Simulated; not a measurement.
# How long does PBE0 take for CH4MoO3?

CH4MoO3 has 9 atoms, and is taken here with a charge of −1 and with spin multiplicity 2. A run at the PBE0-D4/def2-TZVPD level (233 basis functions) needed 55 s, on 4 threads of an Arm Neoverse V2, building on an earlier run.

Neighbour distances: Mo–O 1.88 Å, Mo–C 1.73 Å, O–H 0.97 Å, C–H 1.10 Å. Single points, run with an electronic-structure code. Settings: def2-TZVPD (233 functions); unrestricted; no search from other starts; core potential; started from an earlier run. Each run used 4 threads of an Arm Neoverse V2.

| Method | Energy (hartree) | Wall time |
| --- | --- | --- |
| PBE-D4 | −334.34885 | 18 s |
| r²SCAN-D4 | −334.49132 | 32 s |
| PBE0-D4 | −334.27345 | 55 s |

No ratio to PBE-D4 is drawn for r²SCAN-D4 or PBE0-D4, because of a start from an earlier run. The highest filled level lies above zero in at least one run, where the extra charge is then held only by the finite basis.

The PBE0-D4 run was launched with `dft run in.yaml --threads 4 --pin off --events-out ev --progress --plain --max-ram 3916MiB`.

Times are wall-clock times, each measured once on a host shared with other jobs, which makes it rough. The program was a development build of December 2026, and later builds may differ in speed. Results belong to these settings; their convergence is not shown here.
